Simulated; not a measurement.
# The cost of calculations on Si2NH3BrF

Si2NH3BrF (SMILES F[SiH](Br)N=[SiH2]) has 8 atoms, and is taken here as neutral and with spin multiplicity 1. A run at the r²SCAN-D4/def2-SVP level (111 basis functions) took 4.2 s, on 2 threads of an Arm Neoverse N1. Every run below took under ten seconds.

Neighbour distances: Si–Br 2.22 Å, Si–F 1.60 Å, Si–N 1.62 to 1.69 Å, Si–H 1.44 to 1.46 Å. Single points, run with an electronic-structure code. Each run used 2 threads of an Arm Neoverse N1.
- r²SCAN-D4 (def2-SVP, 111 functions; no search from other starts): 4.2 s; energy −3308.89916 hartree
- HF (STO-3G, 49 functions): 0.48 s; energy −3269.40933 hartree

No ratio is drawn from the two times, since the runs differ in settings.

The r²SCAN-D4/def2-SVP run was launched with `dft run input.yaml --threads 2 --pin off --max-ram 4350MiB --events-out events.jsonl --progress --plain --runs-dir runs`.

Each time is the wall time of a single run on a shared host, where other jobs can slow it. The times of the program are those of a development build of December 2026. Unless noted, its times include a search for a lower state from other starts. Results belong to these settings; their convergence is not shown here.
